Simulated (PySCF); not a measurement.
# What OPBE and PBE0 cost for C4H7BO2

C4H7BO2 (SMILES CC#CCB(O)O) has 14 atoms, and is taken here as neutral and with spin multiplicity 1. An NMR calculation at the PBE0/pcSseg-1 level (154 basis functions) needed 15 s in PySCF, on 1 thread of an Arm Neoverse V1. Every run below took under a minute.

Neighbour distances include: B–O 1.35 to 1.36 Å, C–C 1.20 to 1.45 Å, B–C 1.61 Å, O–H 0.96 Å. NMR calculations, computed with PySCF 2.14.0 (with in-house routines). Settings: density fitting. Each one ran with 1 thread of an Arm Neoverse V1.
- OPBE (IGLO-II, 196 functions): 26 s; mean C shielding 147.9 ppm, mean H shielding 29.42 ppm, HOMO–LUMO gap 6.47 eV
- CAM-B3LYP (pcSseg-1, 154 functions): 18 s; mean C shielding 140.8 ppm, mean H shielding 29.07 ppm, HOMO–LUMO gap 10.65 eV
- PBE0 (pcSseg-1, 154 functions; also field gradients): 15 s; mean C shielding 142.5 ppm, mean H shielding 28.96 ppm, HOMO–LUMO gap 8.50 eV

No ratio to OPBE/IGLO-II is drawn for CAM-B3LYP/pcSseg-1 or PBE0/pcSseg-1, since the runs differ in settings.

Times are wall-clock times, each measured once on a shared host, where other jobs can slow it. Results belong to these settings; their convergence is not shown here.
